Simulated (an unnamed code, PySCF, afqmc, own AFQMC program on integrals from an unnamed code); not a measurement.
# How long does full CI take for CH2?

CH2 has 3 atoms, and is taken here with a charge of −1 and with spin multiplicity 2. A run at the full CI/aug-cc-pVDZ level (41 basis functions) took 36 s in the unnamed code, on one NVIDIA H100 GPU and 5 threads of an AMD EPYC 7R13 (Zen 3).

Neighbour distances: C–H 1.13 Å. Single points, computed with the unnamed code.

| Method | Basis | Energy (hartree) | Correlation energy (hartree) | Wall time | Hardware | Notes |
| --- | --- | --- | --- | --- | --- | --- |
| PBE | aug-cc-pVTZ (92 functions) | −39.13172 | – | 2.5 s | 1 × NVIDIA H100 + 2 threads, AMD EPYC 7R13 (Zen 3) | unrestricted |
| revPBE | aug-cc-pVTZ (92 functions) | −39.18226 | – | 7.0 s | 1 × NVIDIA H100 + 2 threads, AMD EPYC 7R13 (Zen 3) | unrestricted |
| r²SCAN | aug-cc-pVTZ (92 functions) | −39.16371 | – | 1.9 s | 1 × NVIDIA H100 + 2 threads, AMD EPYC 7R13 (Zen 3) | unrestricted |
| HF | aug-cc-pVTZ (92 functions) | −38.90094 | – | 0.79 s | 1 thread, AMD EPYC 7R13 (Zen 3) | unrestricted |
| B3LYP | aug-cc-pVTZ (92 functions) | −39.19700 | – | 1.3 s | 1 × NVIDIA H100 + 2 threads, AMD EPYC 7R13 (Zen 3) | unrestricted |
| PBE0 | aug-cc-pVTZ (92 functions) | −39.13403 | – | 1.5 s | 1 × NVIDIA H100 + 2 threads, AMD EPYC 7R13 (Zen 3) | unrestricted |
| ωB97M-V | aug-cc-pVTZ (92 functions) | −39.16000 | – | 1.8 s | 1 × NVIDIA H100 + 2 threads, AMD EPYC 7R13 (Zen 3) | unrestricted |
| B2PLYP | aug-cc-pVTZ (92 functions) | −39.14916 | – | 1.5 s | 1 × NVIDIA H100 + 2 threads, AMD EPYC 7R13 (Zen 3) | 1 frozen orbital; unrestricted |
| RPA@PBE | aug-cc-pVTZ (92 functions) | −39.21115 | −0.32051 | 3.5 s | 1 × NVIDIA H100 + 2 threads, AMD EPYC 7R13 (Zen 3) | 1 frozen orbital; unrestricted |
| CCSD(T) | aug-cc-pVTZ (92 functions) | −39.10034 | −0.19940 | 7.0 s | 1 × NVIDIA H100 + 2 threads, AMD EPYC 7R13 (Zen 3) | 1 frozen orbital; unrestricted |
| CCSDT(Q) | aug-cc-pVTZ (92 functions) | −39.10148 | −0.20054 | 13 s | 1 × NVIDIA H100 + 2 threads, AMD EPYC 7R13 (Zen 3) | 1 frozen orbital; unrestricted |
| CCSDTQ | aug-cc-pVDZ (41 functions) | −39.06586 | −0.17379 | 15 s | 1 × NVIDIA H100 + 5 threads, AMD EPYC 7R13 (Zen 3) | 1 frozen orbital; unrestricted |
| full CI | aug-cc-pVDZ (41 functions) | −39.06587 | – | 36 s | 1 × NVIDIA H100 + 5 threads, AMD EPYC 7R13 (Zen 3) | 1 frozen orbital; restricted open-shell |

No ratio to PBE/aug-cc-pVTZ is drawn for the higher levels, because of different hardware or settings or searches for a lower state. The highest filled level lies above zero in at least one run, where the extra charge is then held only by the finite basis. CCSDT(Q)/aug-cc-pVTZ lies 1.14 millihartree below CCSD(T)/aug-cc-pVTZ.

Neighbour distances: C–H 1.13 Å. Single points, computed with PySCF 2.14.0 (with in-house routines). Settings: unrestricted. Each run used 1 thread of an Arm Neoverse V2.

| Method | Basis | Energy (hartree) | Correlation energy (hartree) | Notes |
| --- | --- | --- | --- | --- |
| HF | aug-cc-pVTZ (92 functions) | −38.90079 | – | density fitting |
| PBE0-D3(BJ) | ma-def2-TZVP (47 functions) | −39.13333 | – | density fitting; also fields on a grid |
| MP2 | aug-cc-pVTZ (92 functions) | −39.07509 | −0.17429 | 1 frozen orbital |
| CCSD(T) | aug-cc-pVTZ (92 functions) | −39.10032 | −0.19952 | 1 frozen orbital |

No ratio to HF/aug-cc-pVTZ is drawn for PBE0-D3(BJ)/ma-def2-TZVP, MP2/aug-cc-pVTZ or CCSD(T)/aug-cc-pVTZ, since the runs differ in settings. The highest filled level lies above zero in at least one run, where the extra charge is then held only by the finite basis. MP2/aug-cc-pVTZ gives 87 % of the correlation energy of CCSD(T)/aug-cc-pVTZ.

Neighbour distances: C–H 1.13 Å. The geometry need not be a minimum. Single point, computed with afqmc (an in-house AFQMC program). Settings: aug-cc-pVDZ (41 functions); unrestricted; 7 correlated electrons; integrals made beforehand. AFQMC/HF (phaseless, with the HF trial state; statistical error 1.95 millihartree) result: energy −39.06734 hartree.

The full CI/aug-cc-pVDZ run was launched with `dft run in.yaml --threads 5 --pin off --events-out ev --progress --plain --max-ram 130560MiB --backend cuda --devices 0, --max-vram 75GiB`.

Each time is the wall time of a single run on a shared host, where other jobs can slow it. Other jobs may have used the GPU too. The unnamed code was a development build of December 2026, and later builds may differ in speed. Unless noted, its times include a search for a lower state from other starts. The results hold for the settings shown, and need not be converged.
